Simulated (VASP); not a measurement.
# RbBa3: results and run times by method

The system is a crystal of composition RbBa3. A relaxation of cell and atoms at the r²SCAN level (4 atoms, 4×4×4 k mesh) needed 19 min in VASP, with 1 MPI rank on an AMD EPYC (Zen 5).

Starting cell: 4 atoms, space group Fm-3m, edges of 7.327 Å, angles of 60°, 69.54 Å³ per atom. Relaxations of cell and atoms, computed with VASP 6.6.1. Settings: no spin polarisation. Each one ran with 1 MPI rank on an AMD EPYC (Zen 5).
- LDA (plane waves to 500 eV with PAW (Ba_sv, Rb_sv); 3×3×3 mesh): 60 s; relaxed volume 61.92 Å³/atom, no gap
- PBEsol (plane waves to 500 eV with PAW (Ba_sv, Rb_sv); 8×8×8 mesh): 11 min; relaxed volume 63.83 Å³/atom, no gap
- r²SCAN (plane waves to 550 eV with PAW (Ba_sv, Rb_sv); 4×4×4 mesh): 19 min; relaxed volume 72.34 Å³/atom, no gap

No ratio to LDA is drawn for r²SCAN, since the runs differ in settings. The time of r²SCAN includes a first relaxation with PBE, which took 75 s.

Each step of the r²SCAN run was launched with `mpirun -np 1 vasp_std > vasp.out`.

Times are wall-clock times, each measured once on a host shared with other jobs, which makes it rough. The results hold for the settings shown, and need not be converged.
